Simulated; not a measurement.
# C2H3NS: results and run times by method

C2H3NS has 7 atoms, and is taken here with a charge of +1 and with spin multiplicity 2. A run at the CCSD(T)/def2-TZVPP level (177 basis functions) took 2.5 min, on 2 threads of an Arm Neoverse V1. Every run below took under five minutes.

Neighbour distances include: C–S 1.79 to 1.87 Å, C–N 1.34 Å, C–C 1.28 Å, N–H 1.01 Å. Single points, computed with an electronic-structure code. Settings: unrestricted. Hardware for each run: 2 threads of an Arm Neoverse V1.

| Method | Basis | Energy (hartree) | Correlation energy (hartree) | Wall time | Notes |
| --- | --- | --- | --- | --- | --- |
| PBE-D4 | def2-TZVPP (177 functions) | −530.34489 | – | 3.1 s |  |
| r²SCAN-D4 | def2-TZVPP (177 functions) | −530.56709 | – | 7.0 s |  |
| B3LYP-D4 | def2-TZVPP (177 functions) | −530.69006 | – | 4.5 s |  |
| PBE0-D4 | def2-TZVPP (177 functions) | −530.37507 | – | 4.0 s |  |
| ωB97M-V | def2-TZVPP (177 functions) | −530.59025 | – | 14 s |  |
| B2PLYP | def2-TZVPP (177 functions) | −530.42678 | – | 8.0 s | 8 frozen orbitals |
| MP2 | def2-QZVPP (331 functions) | −529.90872 | −0.70462 | 24 s | 8 frozen orbitals |
| CCSD(T) | def2-TZVPP (177 functions) | −529.90837 | −0.72112 | 2.5 min | 8 frozen orbitals |

No ratio to PBE-D4/def2-TZVPP is drawn for the higher levels, because of different settings or searches for a lower state.

The CCSD(T)/def2-TZVPP run was launched with `dft run in.yaml --threads 2 --pin off --events-out ev --progress --plain --max-ram 4352MiB`.

Times are wall-clock times, each measured once on a shared host, where other jobs can slow it. The program was a development build of December 2026, and later builds may differ in speed. Unless noted, its times include a search for a lower state from other starts. Results belong to these settings; their convergence is not shown here.
